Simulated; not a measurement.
# C20H14N4S2 at 2 levels of theory: results, times and hardware

C20H14N4S2 (SMILES Sc1ccc(-c2ccc(-c3ccc(-c4ccc(S)nc4)nc3)nc2)nc1) has 40 atoms, and is taken here as neutral and with spin multiplicity 3, which need not be its ground state. A run at the PBE0-D4/def2-TZVP level (902 basis functions) needed 33 s, on one NVIDIA H100 GPU and 2 threads of an AMD EPYC 7R13 (Zen 3). Every run below took under a minute.

Neighbour distances include: C–S 1.77 Å, C–N 1.33 to 1.35 Å, C–C 1.39 to 1.48 Å, S–H 1.36 Å. Single points, computed with an electronic-structure code. Settings: def2-TZVP (902 functions); unrestricted; no search from other starts; density fitting. Each run used one NVIDIA H100 GPU and 2 threads of an AMD EPYC 7R13 (Zen 3).

| Method | Energy (hartree) | Wall time | Notes |
| --- | --- | --- | --- |
| PBE-D4 | −1784.75999 | 14 s | started from an earlier run |
| PBE0-D4 | −1784.84657 | 33 s |  |

No ratio is drawn from the two times, since the runs differ in settings.

The PBE0-D4 run was launched with `dft run in.yaml --threads 2 --pin off --events-out ev --progress --plain --max-ram 32768MiB --backend cuda --devices 0, --max-vram 18GiB`.

Times are wall-clock times, each measured once on a shared host, where other jobs can slow it. Other jobs may have used the GPU too. The times of the program are those of a development build of December 2026. Results belong to these settings; their convergence is not shown here.
